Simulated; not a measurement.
How long does r²SCAN take for BeAl23N24?

The system is a supercell of composition BeAl23N24. A run at the r²SCAN level (48 atoms, 3×4×2 k mesh) needed 4.1 min, on 4 threads of an Arm Neoverse V2.

Starting cell: 48 atoms, edges of 9.339, 6.226 and 9.962 Å, angles of 90°, 90° and 120°, 10.45 Å³ per atom. Relaxation of the atoms, computed with an electronic-structure code. Further output: populations and field gradients. Settings: plane waves to 420 eV with PAW; a 3×4×2 k mesh; spin-polarised. PBE took 11 min on 4 threads of an Arm Neoverse V2. Result: no gap, net moment 0.22 μB.

Cell: 48 atoms, edges of 9.339, 6.226 and 9.962 Å, angles of 90°, 90° and 120°, 10.45 Å³ per atom. Its atoms' positions may differ from those above. Single point with forces, stress, populations and field gradients, run with an electronic-structure code. Settings: plane waves to 500 eV with PAW; a 3×4×2 k mesh; spin-polarised. r²SCAN took 4.1 min on 4 threads of an Arm Neoverse V2. Result: no gap, pressure −2.7 GPa, largest force 0.209 eV/Å, net moment 0.35 μB.

The r²SCAN run was launched with:
    dft run input.yaml --threads 4 --pin off --max-ram 10240MiB --backend cpu --events-out ev --progress --plain --runs-dir out

Each time is the wall time of a single run on a shared host, where other jobs can slow it. The program was a development build of December 2026, and later builds may differ in speed. With spin, its times can include a search for a lower state. The results hold for the settings shown, and need not be converged.
